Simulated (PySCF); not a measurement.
# C2H9BO3Si2 at 2 levels of theory: results, times and hardware

C2H9BO3Si2 (SMILES OB(O)[SiH]1CC[SiH2]O1) has 17 atoms, and is taken here as neutral and with spin multiplicity 1. An NMR calculation at the PBE0/pcSseg-1 level (195 basis functions) finished in 27 s in PySCF, on 1 thread of an Arm Neoverse V2. Every run below took under a minute.

Neighbour distances include: Si–O 1.68 to 1.71 Å, Si–C 1.89 to 1.90 Å, B–Si 2.03 Å, B–O 1.35 to 1.36 Å. NMR calculations, computed with PySCF 2.14.0 (with in-house routines). Settings: pcSseg-1 (195 functions); density fitting. Each run used 1 thread of an Arm Neoverse V2.

| Method | Mean C shielding (ppm) | Mean H shielding (ppm) | HOMO–LUMO gap (eV) | Wall time | Notes |
| --- | --- | --- | --- | --- | --- |
| PBE0 | 176.6 | 27.78 | 7.59 | 27 s | continuum solvent, methanol |
| WP04 | 162.2 | 28.56 | 6.97 | 23 s |  |

No ratio is drawn from the two times, since the runs differ in settings.

Each time is the wall time of a single run on a host shared with other jobs, which makes it rough. The results hold for the settings shown, and need not be converged.
